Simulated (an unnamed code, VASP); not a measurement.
# The cost of calculations on Mg2Gd

The system is a crystal of composition Mg2Gd. A run at the r²SCAN level (6 atoms, 5×5×5 k mesh) took 24 min in VASP, with 1 MPI rank on an Intel Xeon 6975P-C (Granite Rapids).

Cell: 6 atoms, space group Fd-3m, edges of 6.084 Å, angles of 60°, 26.53 Å³ per atom. Single points with forces, stress and populations, computed with the unnamed code. Settings: plane waves to 420 eV with PAW; a 4×4×4 k mesh; spin-polarised. Hardware for each run: 8 threads of an Intel Xeon 6975P-C (Granite Rapids).

| Method | Gap (eV) | Pressure (GPa) | Net moment (μB) |
| --- | --- | --- | --- |
| PBE | none | 0.0 | 15.51 |
| PBEsol | none | −1.3 | 15.42 |

Another cell: 6 atoms, space group Fd-3m, edges of 6.066 Å, angles of 60°, 26.30 Å³ per atom. Single point with populations and fields on a grid, computed with VASP 6.6.1. Settings: plane waves to 520 eV with PAW (Gd, Mg); a 5×5×5 k mesh; spin-polarised. r²SCAN took 24 min with 1 MPI rank on an Intel Xeon 6975P-C (Granite Rapids). Result: no gap, pressure −0.2 GPa.

The time of r²SCAN includes a first step with PBE, which took 8.6 min.

Each step of the r²SCAN run was launched with `mpirun -np 1 vasp_std > vasp.out`.

Times are wall-clock times, each measured once on a shared host, where other jobs can slow it. The unnamed code was a development build of December 2026. Some runs may not have reached the lowest state. The results hold for the settings shown, and need not be converged.
